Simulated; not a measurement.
# The cost of calculations on ZnSiH3F

ZnSiH3F has 6 atoms, and is taken here as neutral and with spin multiplicity 1. A run at the CCSD(T)/def2-TZVPP level (179 basis functions) took 43 s, on 2 threads of an Arm Neoverse V2. Every run below took under a minute.

Neighbour distances: Zn–Si 2.39 Å, Si–F 1.62 Å, Zn–H 1.56 Å, Si–H 1.49 Å. Single points, run with an electronic-structure code. Settings: def2-TZVPP (179 functions). Each one ran with 2 threads of an Arm Neoverse V2.
- PBE-D4: 1.6 s; energy −2170.11309 hartree
- r²SCAN-D4: 3.8 s; energy −2170.54496 hartree
- B3LYP-D4: 2.3 s; energy −2170.71212 hartree
- PBE0-D4: 2.4 s; energy −2170.16027 hartree, HOMO–LUMO gap 5.82 eV
- ωB97M-V: 7.5 s; energy −2170.47680 hartree
- CCSD(T) (15 frozen orbitals): 43 s; energy −2168.90424 hartree, correlation energy −0.88807 hartree

With matching settings and hardware, r²SCAN-D4 took about 2.3 times as long as PBE-D4, ωB97M-V about 4.7 times and CCSD(T) about 27 times.

The CCSD(T) run was launched with `dft run in.yaml --threads 2 --pin off --events-out ev --progress --plain --max-ram 4352MiB`.

Each time is the wall time of a single run on a host shared with other jobs, which makes it rough. The times of the program are those of a development build of December 2026. Unless noted, its times include a search for a lower state from other starts. Results belong to these settings; their convergence is not shown here.
